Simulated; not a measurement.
# The cost of calculations on NaAl2O3

The system is a crystal of composition NaAl2O3. A run at the r²SCAN level (6 atoms, 12×12×12 k mesh) took 74 s, on 1 thread of an Arm Neoverse N1.

Cell: 6 atoms, space group I4/mmm, edges of 5.705 Å, angles of 142°, 142° and 54.8°, 11.64 Å³ per atom. Single points with forces and stress, run with an electronic-structure code. Settings: a 12×12×12 k mesh; no spin polarisation. Each run used 1 thread of an Arm Neoverse N1.
- PBE (plane waves to 420 eV with PAW; also bands on a path, DOS, Bader charges, populations and fields on a grid): 2.9 min; no gap, pressure 0.0 GPa, largest force 0.003 eV/Å
- r²SCAN (plane waves to 500 eV with PAW): 74 s; no gap, pressure −4.4 GPa, largest force 0.016 eV/Å

No cost ratio is given, since the runs differ in settings.

The r²SCAN run was launched with `dft run input.yaml --threads 1 --pin off --max-ram 2560MiB --backend cpu --events-out ev --progress --plain --runs-dir out`.

Each time is the wall time of a single run on a shared host, where other jobs can slow it. The program was a development build of December 2026, and later builds may differ in speed. The results hold for the settings shown, and need not be converged.
